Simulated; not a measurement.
How long does HSE06 take for CdHOCl?

The system is a crystal of composition CdHOCl. A run at the HSE06 level (8 atoms, 6×6×2 k mesh) needed 37 s, on 2 threads of an Intel Xeon 6975P-C (Granite Rapids). Every run below took under five minutes.

Starting cell: 8 atoms, space group P6_3mc, edges of 3.660, 3.660 and 10.270 Å, angles of 90°, 90° and 120°, 14.89 Å³ per atom. Relaxations of cell and atoms, run with an electronic-structure code. Settings: a 6×6×2 k mesh; no spin polarisation.

Method  Basis        Relaxed volume (Å³/atom)  Gap (eV)  Wall time  Hardware
PBEsol  PAW, 420 eV  15.68                     1.41      50 s       2 threads, Arm Neoverse V1
r²SCAN  PAW, 500 eV  15.91                     2.08      2.7 min    1 thread, Arm Neoverse V2

No cost ratio is given, since the runs differ in hardware and settings.

Another cell: 8 atoms, space group P6_3mc, edges of 3.697, 3.697 and 10.214 Å, angles of 90°, 90° and 120°, 15.11 Å³ per atom. Single points with forces and stress, run with an electronic-structure code. Settings: a 6×6×2 k mesh. Each run used 2 threads of an Intel Xeon 6975P-C (Granite Rapids).

Method          Basis                           Gap (eV)  Pressure (GPa)  Largest force (eV/Å)  Wall time  Notes
PBE-D3(BJ)+SOC  fully relativistic PAW, 420 eV  2.51      0.0             0.009                 10 s       noncollinear spin
HSE06           PAW, 420 eV                     4.01      −0.4            0.629                 37 s       no spin polarisation

No cost ratio is given, since the runs differ in settings.

The HSE06 run was launched with:
    dft run input.yaml --threads 2 --pin off --max-ram 5120MiB --backend cpu --events-out ev --progress --plain --runs-dir out

Each time is the wall time of a single run on a shared host, where other jobs can slow it. The times of the program are those of a development build of December 2026. With spin, its times can include a search for a lower state. Gaps are read on the k mesh, which can miss the band edges. Results belong to these settings; their convergence is not shown here.
